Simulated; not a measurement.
# LiBSiH5O at 6 levels of theory: results, times and hardware

LiBSiH5O (SMILES [Li][SiH2][OH+]B) has 9 atoms, and is taken here with a charge of +1 and with spin multiplicity 1. A run at the CCSD(T)/def2-TZVPP level (193 basis functions) took 34 s, on 2 threads of an Arm Neoverse V2.

Neighbour distances include: Si–O 1.94 Å, Li–Si 2.54 Å, B–O 1.39 Å, Si–H 1.49 Å. Single points, computed with an electronic-structure code. Settings: def2-TZVPP (193 functions). Hardware for each run: 2 threads of an Arm Neoverse V2.
- PBE-D4: 1.8 s; energy −399.63025 hartree
- r²SCAN-D4: 3.4 s; energy −399.84473 hartree
- B3LYP-D4: 2.6 s; energy −399.98434 hartree
- PBE0-D4: 2.3 s; energy −399.67532 hartree, HOMO–LUMO gap 5.73 eV
- ωB97M-V: 8.5 s; energy −399.86182 hartree
- CCSD(T) (7 frozen orbitals): 34 s; energy −399.27737 hartree, correlation energy −0.55542 hartree

On like hardware and at like settings, r²SCAN-D4 took about 1.9 times as long as PBE-D4, ωB97M-V about 4.7 times and CCSD(T) about 19 times.

The CCSD(T) run was launched with `dft run in.yaml --threads 2 --pin off --events-out ev --progress --plain --max-ram 4352MiB`.

Times are wall-clock times, each measured once on a shared host, where other jobs can slow it. The times of the program are those of a development build of December 2026. Unless noted, its times include a search for a lower state from other starts. Results belong to these settings; their convergence is not shown here.
